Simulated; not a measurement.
The cost of calculations on Al2H4O

Al2H4O has 7 atoms, and is taken here as neutral and with spin multiplicity 1. A run at the CCSD(T)/def2-TZVPP level (171 basis functions) finished in 32 s, on 2 threads of an Intel Xeon Platinum 8175M (Skylake). Every run below took under a minute.

Neighbour distances: Al–Al 2.60 Å, Al–O 2.06 Å, Al–H 1.62 to 1.63 Å, O–H 0.96 Å. Single points, run with an electronic-structure code. Settings: def2-TZVPP (171 functions). Hardware for each run: 2 threads of an Intel Xeon Platinum 8175M (Skylake).

Method     Energy (hartree)  Correlation energy (hartree)  HOMO–LUMO gap (eV)  Wall time  Notes
PBE-D4     −562.11967        –                             –                   2.8 s
r²SCAN-D4  −562.37388        –                             –                   5.5 s
B3LYP-D4   −562.53005        –                             –                   4.0 s
PBE0-D4    −562.16177        –                             2.53                3.9 s
ωB97M-V    −562.39982        –                             –                   12 s
CCSD(T)    −561.46850        −0.46351                      –                   32 s       11 frozen orbitals

On like hardware and at like settings, r²SCAN-D4 took about 2.0 times as long as PBE-D4, ωB97M-V about 4.1 times and CCSD(T) about 11 times.

The CCSD(T) run was launched with:
    dft run in.yaml --threads 2 --pin off --events-out ev --progress --plain --max-ram 4352MiB

Times are wall-clock times, each measured once on a host shared with other jobs, which makes it rough. The times of the program are those of a development build of December 2026. Unless noted, its times include a search for a lower state from other starts. The results hold for the settings shown, and need not be converged.
